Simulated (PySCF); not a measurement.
# What LC-ωPBE and PBE0 cost for C8H6FN

C8H6FN (SMILES Cc1cc(C#N)ccc1F) has 16 atoms, and is taken here as neutral and with spin multiplicity 1. An NMR calculation at the PBE0/pcSseg-1 level (200 basis functions) finished in 53 s in PySCF, on 1 thread of an Arm Neoverse V1. Every run below took under five minutes.

Neighbour distances: C–F 1.35 Å, C–N 1.15 Å, C–C 1.38 to 1.50 Å, C–H 1.08 to 1.09 Å. NMR calculations with fields on a grid, computed with PySCF 2.14.0 (with in-house routines). Settings: density fitting. Each run used 1 thread of an Arm Neoverse V1.
- LC-ωPBE (IGLO-II, 256 functions): 2.2 min; mean C shielding 68.5 ppm, mean H shielding 27.09 ppm, HOMO–LUMO gap 10.62 eV
- PBE0 (pcSseg-1, 200 functions; also field gradients): 53 s; mean C shielding 66.2 ppm, mean H shielding 26.62 ppm, HOMO–LUMO gap 6.11 eV

No ratio is drawn from the two times, since the runs differ in settings.

Times are wall-clock times, each measured once on a shared host, where other jobs can slow it. Results belong to these settings; their convergence is not shown here.
